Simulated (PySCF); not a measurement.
# What BP86 and HSE06 cost for C3H12GaN

C3H12GaN (SMILES CC[CH2][GaH2-][NH3+]) has 17 atoms, and is taken here as neutral and with spin multiplicity 1. A run at the HSE06/cc-pVDZ level (143 basis functions) finished in 18 s in PySCF, on 1 thread of an Arm Neoverse V1. Every run below took under a minute.

Neighbour distances include: Ga–N 2.17 Å, Ga–C 2.00 Å, C–C 1.52 to 1.53 Å, Ga–H 1.59 Å. Single points, run with PySCF 2.14.0 (with in-house routines). Settings: density fitting. Each run used 1 thread of an Arm Neoverse V1.
- BP86-D3(BJ) (ma-def2-TZVP, 264 functions): 37 s; energy −2101.50419 hartree, HOMO–LUMO gap 4.27 eV, dipole 4.88 D
- HSE06 (cc-pVDZ, 143 functions): 18 s; energy −2100.66724 hartree, HOMO–LUMO gap 6.14 eV, dipole 5.05 D
- ωB97X-D3(BJ) (ma-def2-TZVP, 264 functions): 19 s; energy −2101.29304 hartree, HOMO–LUMO gap 9.50 eV, dipole 4.93 D

On like hardware and at like settings, ωB97X-D3(BJ)/ma-def2-TZVP took about 0.53 times as long as BP86-D3(BJ)/ma-def2-TZVP. A ratio under one can come from fewer iterations or a quieter host. No ratio to BP86-D3(BJ)/ma-def2-TZVP is drawn for HSE06/cc-pVDZ, since the runs differ in settings.

Times are wall-clock times, each measured once on a shared host, where other jobs can slow it. The results hold for the settings shown, and need not be converged.
